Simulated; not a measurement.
# How long does ωB97M-V take for Tl2Cl?

Tl2Cl has 3 atoms, and is taken here with a charge of +2 and with spin multiplicity 2. A run at the ωB97M-V/def2-TZVPD level (158 basis functions) took 16 s, on 4 threads of an Intel Xeon 6975P-C (Granite Rapids).

Neighbour distances: Tl–Cl 2.72 Å. Single points, run with an electronic-structure code. Settings: unrestricted; core potential. Each one ran with 4 threads of an Intel Xeon 6975P-C (Granite Rapids).

| Method | Basis | Energy (hartree) | Wall time | Notes |
| --- | --- | --- | --- | --- |
| wPBEh | def2-SVP (70 functions) | −804.35585 | 3.4 s | density fitting |
| ωB97M-V | def2-TZVPD (158 functions) | −804.47003 | 16 s | no search from other starts; also forces |

No ratio is drawn from the two times, since the runs differ in settings.

The ωB97M-V/def2-TZVPD run was launched with `dft run in.yaml --threads 4 --pin off --events-out ev --progress --plain --max-ram 3916MiB`.

Times are wall-clock times, each measured once on a shared host, where other jobs can slow it. The program was a development build of December 2026, and later builds may differ in speed. Unless noted, its times include a search for a lower state from other starts. Results belong to these settings; their convergence is not shown here.
